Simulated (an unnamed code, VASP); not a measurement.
# Si62Te2 at 2 levels of theory: results, times and hardware

The system is a supercell of composition Si62Te2. A relaxation of the atoms at the r²SCAN level (64 atoms, 2×2×2 shifted k mesh) needed 65 s in the unnamed code, on 8 threads of an Intel Xeon Platinum 8488C (Sapphire Rapids).

Starting cell: 64 atoms, edges of 10.888 Å, angles of 90°, 20.17 Å³ per atom. Relaxation of the atoms, computed with the unnamed code. Settings: plane waves to 500 eV with PAW; a 2×2×2 shifted k mesh; no spin polarisation. r²SCAN took 65 s on 8 threads of an Intel Xeon Platinum 8488C (Sapphire Rapids). Result: gap 0.20 eV.

Another structure of this composition, at the start: 64 atoms, edges of 10.938 Å, angles of 90°, 20.45 Å³ per atom. Relaxation of the atoms, computed with VASP 6.6.1. Settings: plane waves to 350 eV with PAW (Si, Te); a 2×2×2 k mesh; no spin polarisation; PBE. Result: no gap.

A busy host probably lengthened the run of PBE.

The r²SCAN run was launched with `dft run input.yaml --threads 8 --pin off --max-ram 24576MiB --backend cpu --events-out ev --progress --plain --runs-dir out`.

Times are wall-clock times, each measured once on a shared host, where other jobs can slow it. The unnamed code was a development build of December 2026, and later builds may differ in speed. Gaps lie between the cell's highest filled and lowest empty level on the k mesh. Results belong to these settings; their convergence is not shown here.
